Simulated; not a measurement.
# Timings for C35H27F3OS4: PBE, PBE0 and more

C35H27F3OS4 has 70 atoms, and is taken here with a charge of +1 and with spin multiplicity 2. A run at the PBE0-D4/def2-SVP level (753 basis functions) needed 12 s, on one NVIDIA H100 GPU and 4 threads of an AMD EPYC 7R13 (Zen 3).

Neighbour distances include: C–S 1.75 to 1.76 Å, C–F 1.32 to 1.36 Å, C–O 1.36 to 1.41 Å, C–C 1.36 to 1.50 Å. Single points, run with an electronic-structure code. Settings: def2-SVP (753 functions); unrestricted; no search from other starts; density fitting. Hardware for each run: one NVIDIA H100 GPU and 4 threads of an AMD EPYC 7R13 (Zen 3).

| Method | Energy (hartree) | Wall time | Notes |
| --- | --- | --- | --- |
| PBE-D4 | −3312.91471 | 6.5 s | started from an earlier run |
| PBE0-D4 | −3313.12473 | 12 s |  |
| ωB97X-V | −3314.78714 | 19 s | started from an earlier run |

No ratio to PBE-D4 is drawn for PBE0-D4 or ωB97X-V, because of different settings or a start from an earlier run.

The PBE0-D4 run was launched with `dft run in.yaml --threads 4 --pin off --events-out ev --progress --plain --max-ram 41984MiB --backend cuda --devices 0, --max-vram 37GiB`.

Times are wall-clock times, each measured once on a shared host, where other jobs can slow it. Other jobs may have used the GPU too. The program was a development build of December 2026, and later builds may differ in speed. The results hold for the settings shown, and need not be converged.
